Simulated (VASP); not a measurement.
# What PBE and r²SCAN cost for K2Ca3Si3O10

The system is a periodic cell of composition K2Ca3Si3O10. A run at the r²SCAN level (36 atoms, 3×3×3 k mesh) took 7.0 min in VASP, on one NVIDIA H100 GPU and 4 MPI ranks on an AMD EPYC 7R13 (Zen 3). Every run below took under ten minutes.

Cell: 36 atoms, space group C2/c, edges of 7.499, 7.499 and 9.929 Å, angles of 109°, 109° and 91.7°, 13.71 Å³ per atom. Single points with forces, stress and field gradients, computed with VASP 6.6.1. Settings: a 3×3×3 k mesh; no spin polarisation. Hardware for each run: one NVIDIA H100 GPU and 4 MPI ranks on an AMD EPYC 7R13 (Zen 3).
- PBE (plane waves to 520 eV with PAW (Ca_sv, K_sv, O, Si)): 4.8 min; gap 4.76 eV, pressure 0.1 GPa, largest force 0.035 eV/Å
- r²SCAN (plane waves to 580 eV with PAW (Ca_sv, K_sv, O, Si)): 7.0 min; gap 5.42 eV, pressure −3.9 GPa, largest force 0.482 eV/Å

No ratio is drawn from the two times, since the runs differ in settings. The time of r²SCAN includes a first step with PBE, which took 3.3 min. A busy host probably lengthened the runs of PBE and r²SCAN.

Each step of the r²SCAN run was launched with `mpirun -np 4 vasp_std > vasp.out`.

Times are wall-clock times, each measured once on a host shared with other jobs, which makes it rough. Other jobs may have used the GPU too. Gaps are read on the k mesh, which can miss the band edges. The results hold for the settings shown, and need not be converged.
